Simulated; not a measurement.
# How long does r²SCAN take for C2H5KSi?

C2H5KSi (SMILES C=C[SiH2][K]) has 9 atoms, and is taken here as neutral and with spin multiplicity 1. A run at the r²SCAN-D4/def2-SVP level (95 basis functions) finished in 2.3 s, on 2 threads of an Arm Neoverse V1.

Neighbour distances include: K–Si 3.08 Å, Si–C 1.88 Å, C–C 1.32 Å, Si–H 1.48 Å. Single points, run with an electronic-structure code. Each run used 2 threads of an Arm Neoverse V1.

| Method | Basis | Energy (hartree) | Wall time | Notes |
| --- | --- | --- | --- | --- |
| r²SCAN-D4 | def2-SVP (95 functions) | −968.25191 | 2.3 s | no search from other starts |
| HF | STO-3G (37 functions) | −956.35340 | 0.16 s |  |

No cost ratio is given, since the runs differ in settings.

The r²SCAN-D4/def2-SVP run was launched with `dft run input.yaml --threads 2 --pin off --max-ram 4350MiB --events-out events.jsonl --progress --plain --runs-dir runs`.

Times are wall-clock times, each measured once on a host shared with other jobs, which makes it rough. The times of the program are those of a development build of December 2026. Unless noted, its times include a search for a lower state from other starts. Results belong to these settings; their convergence is not shown here.
